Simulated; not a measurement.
# What PBE and r²SCAN cost for Be2CoS4

The system is a crystal of composition Be2CoS4. A run at the r²SCAN level (7 atoms, 12×12×4 k mesh) finished in 16 s, on 1 thread of an Intel Xeon Platinum 8488C (Sapphire Rapids).

Cell: 7 atoms, space group P-3m1, edges of 3.427, 3.427 and 10.891 Å, angles of 90°, 90° and 120°, 15.82 Å³ per atom. Single points with forces and stress, computed with an electronic-structure code. Settings: no spin polarisation. Each run used 1 thread of an Intel Xeon Platinum 8488C (Sapphire Rapids).

| Method | Basis | k mesh | Gap (eV) | Pressure (GPa) | Largest force (eV/Å) | Wall time |
| --- | --- | --- | --- | --- | --- | --- |
| PBE | PAW, 420 eV | 6×6×2 | none | 0.1 | 0.014 | 1.6 s |
| r²SCAN | PAW, 500 eV | 12×12×4 | none | −0.9 | 0.042 | 16 s |

No cost ratio is given, since the runs differ in settings.

The r²SCAN run was launched with `dft run input.yaml --threads 1 --pin off --max-ram 2560MiB --backend cpu --events-out ev --progress --plain --runs-dir out`.

Times are wall-clock times, each measured once on a shared host, where other jobs can slow it. The times of the program are those of a development build of December 2026. Results belong to these settings; their convergence is not shown here.
